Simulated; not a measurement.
What LDA and CCSD(T) cost for C3ClGeN3

C3ClGeN3 (SMILES N#[C][Ge]([Cl])([C]#N)[C]#N) has 8 atoms, and is taken here as neutral and with spin multiplicity 1. A run at the CCSD(T)/def2-TZVPP level (276 basis functions) finished in 9.8 min, on 4 threads of an Arm Neoverse V2. Every run below took under ten minutes.

Neighbour distances: Ge–Cl 2.10 Å, Ge–C 1.90 Å, C–N 1.15 Å. Single points, computed with an electronic-structure code. Hardware for each run: 4 threads of an Arm Neoverse V2.

Method     Basis                       Energy (hartree)  Correlation energy (hartree)  HOMO–LUMO gap (eV)  Dipole (D)  Wall time  Notes
LDA        def2-TZVPP (276 functions)  −2808.87795       –                             5.26                –           1.9 s
BLYP-D4    def2-TZVPP (276 functions)  −2815.90909       –                             5.41                –           3.3 s
B97M-V     def2-TZVPP (276 functions)  −2815.35635       –                             6.13                –           11 s
r²SCAN-D4  def2-TZVPP (276 functions)  −2815.69054       –                             5.94                2.11        8.0 s      also forces
BHLYP-D4   def2-TZVPP (276 functions)  −2815.71522       –                             10.13               –           6.0 s
HSE06-D4   def2-TZVPP (276 functions)  −2815.12500       –                             7.02                –           6.5 s
PBE0-D4    def2-TZVPP (276 functions)  −2815.14593       –                             7.81                –           5.5 s
B2PLYP     def2-TZVPP (276 functions)  −2815.19480       –                             –                   –           10 s       20 frozen orbitals
MP2        def2-QZVPP (501 functions)  −2813.78930       −1.76499                      –                   –           40 s       20 frozen orbitals
RPA@PBE    def2-TZVPP (276 functions)  −2814.01933       −2.15496                      –                   –           7.5 s      20 frozen orbitals
CCSD(T)    def2-TZVPP (276 functions)  −2813.46160       −1.50114                      –                   –           9.8 min    20 frozen orbitals

At the same numerical settings on the same kind of machine, B2PLYP/def2-TZVPP took about 5.2 times as long as LDA/def2-TZVPP, RPA@PBE/def2-TZVPP about 3.9 times and CCSD(T)/def2-TZVPP about 310 times. No ratio to LDA/def2-TZVPP is drawn for r²SCAN-D4/def2-TZVPP or MP2/def2-QZVPP, since the runs differ in settings.

The CCSD(T)/def2-TZVPP run was launched with:
    dft run in.yaml --threads 4 --pin off --events-out ev --progress --plain --max-ram 11315MiB

Times are wall-clock times, each measured once on a host shared with other jobs, which makes it rough. The times of the program are those of a development build of December 2026. Unless noted, its times include a search for a lower state from other starts. The results hold for the settings shown, and need not be converged.
